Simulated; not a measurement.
# Timings for C7H6O3: LDA, CCSD(T) and more

C7H6O3 (SMILES O=C(O)c1cccc(O)c1) has 16 atoms, and is taken here as neutral and with spin multiplicity 1. A run at the CCSD(T)/def2-TZVPP level (394 basis functions) took 19 s, on one NVIDIA H100 GPU and 2 threads of an AMD EPYC 7R13 (Zen 3).

Neighbour distances: C–O 1.20 to 1.35 Å, C–C 1.38 to 1.48 Å, O–H 0.96 to 0.97 Å, C–H 1.08 to 1.09 Å. Single points, run with an electronic-structure code. Each one ran with one NVIDIA H100 GPU and 2 threads of an AMD EPYC 7R13 (Zen 3).

| Method | Basis | Energy (hartree) | Correlation energy (hartree) | HOMO–LUMO gap (eV) | Dipole (D) | Wall time | Notes |
| --- | --- | --- | --- | --- | --- | --- | --- |
| LDA | def2-TZVPP (394 functions) | −492.19811 | – | 3.46 | – | 2.2 s |  |
| BLYP-D4 | def2-TZVPP (394 functions) | −496.15162 | – | 3.50 | – | 3.0 s |  |
| B97M-V | def2-TZVPP (394 functions) | −496.20475 | – | 3.90 | – | 3.2 s |  |
| r²SCAN-D4 | def2-TZVPP (394 functions) | −495.99778 | – | 3.81 | 2.82 | 3.8 s | also forces |
| HSE06-D4 | def2-TZVPP (394 functions) | −495.68340 | – | 4.64 | – | 3.7 s |  |
| PBE0-D4 | def2-TZVPP (394 functions) | −495.70887 | – | 5.40 | – | 2.1 s |  |
| ωB97X-V | def2-TZVPP (394 functions) | −496.09803 | – | 9.60 | – | 4.4 s |  |
| B2PLYP | def2-TZVPP (394 functions) | −495.87576 | – | – | – | 4.9 s | 10 frozen orbitals |
| MP2 | def2-QZVPP (750 functions) | −495.31655 | −1.91447 | – | – | 5.5 s | 10 frozen orbitals |
| RPA@PBE | def2-TZVPP (394 functions) | −496.02646 | −2.74800 | – | – | 4.6 s | 10 frozen orbitals |
| CCSD(T) | def2-TZVPP (394 functions) | −495.27201 | −1.89087 | – | – | 19 s | 10 frozen orbitals |

No ratio to LDA/def2-TZVPP is drawn for the higher levels, because of different settings or a GPU on a shared host.

The CCSD(T)/def2-TZVPP run was launched with `dft run in.yaml --threads 2 --pin off --events-out ev --progress --plain --max-ram 20480MiB --backend cuda --devices 0, --max-vram 18GiB`.

Each time is the wall time of a single run on a host shared with other jobs, which makes it rough. Other jobs may have used the GPU too. The times of the program are those of a development build of December 2026. Unless noted, its times include a search for a lower state from other starts. Results belong to these settings; their convergence is not shown here.
